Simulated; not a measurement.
# How long does HSE06 take for MnGa95N96?

The system is a supercell of composition MnGa95N96 with a charge of +1 per cell. A run at the HSE06 level (192 atoms, 1×1×1 shifted k mesh) finished in 12 min, on one NVIDIA GB300 GPU and 8 threads of an Arm Neoverse V2.

Cell: 192 atoms, edges of 12.731, 16.538 and 10.371 Å, angles of 90°, 11.37 Å³ per atom. Single points with forces, populations and analysis of states, computed with an electronic-structure code. Settings: a 1×1×1 shifted k mesh; spin-polarised; symmetry off. Hardware for each run: one NVIDIA GB300 GPU and 8 threads of an Arm Neoverse V2.
- r²SCAN (plane waves to 500 eV with PAW): 42 s; gap 0.54 eV, largest force 0.354 eV/Å, net moment 3.00 μB
- HSE06 (plane waves to 420 eV with PAW): 12 min; gap 1.70 eV, largest force 0.230 eV/Å, net moment 3.00 μB

No cost ratio is given, since the runs differ in settings.

The HSE06 run was launched with `dft run in.yaml --threads 8 --pin off --max-ram 118750MiB --runs-dir r --events-out ev --progress --plain --backend cuda --devices 0,`.

Each time is the wall time of a single run on a shared host, where other jobs can slow it. Other jobs may have used the GPU too. The program was a development build of December 2026, and later builds may differ in speed. With spin, its times can include a search for a lower state. Gaps lie between the cell's highest filled and lowest empty level on the k mesh. Results belong to these settings; their convergence is not shown here.
